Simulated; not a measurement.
# C3H10B2NP at 3 levels of theory: results, times and hardware

C3H10B2NP (SMILES BN(BP)CC=C) has 17 atoms, and is taken here as neutral and with spin multiplicity 1. A run at the CCSD(T)/def2-SVP level (152 basis functions) needed 27 s, on 4 threads of an Arm Neoverse V2. Every run below took under a minute.

Neighbour distances include: B–P 1.91 Å, C–N 1.47 Å, C–C 1.34 to 1.50 Å, B–N 1.43 to 1.44 Å. Single points, computed with an electronic-structure code. Each run used 4 threads of an Arm Neoverse V2.

| Method | Basis | Energy (hartree) | Correlation energy (hartree) | Wall time | Notes |
| --- | --- | --- | --- | --- | --- |
| MP2 | def2-TZVPP (368 functions) | −565.16241 | −1.06294 | 8.7 s | 11 frozen orbitals |
| CCSD(T) | def2-SVP (152 functions) | −564.72241 | −0.98335 | 27 s | 11 frozen orbitals |

No ratio is drawn from the two times, since the runs differ in settings.

Another geometry was used too. Neighbour distances include: B–P 1.90 Å, C–N 1.46 Å, C–C 1.32 to 1.50 Å, B–N 1.41 to 1.42 Å. Single point, run with an electronic-structure code. Settings: def2-SVP (152 functions); no search from other starts. r²SCAN-D4 took 1.7 s on 4 threads of an Arm Neoverse V2. Result: energy −565.71475 hartree.

The CCSD(T)/def2-SVP run was launched with `dft run input.yaml --threads 4 --pin off --max-ram 7830MiB --events-out events.jsonl --progress --plain --runs-dir runs`.

Each time is the wall time of a single run on a shared host, where other jobs can slow it. The program was a development build of December 2026, and later builds may differ in speed. Unless noted, its times include a search for a lower state from other starts. Results belong to these settings; their convergence is not shown here.
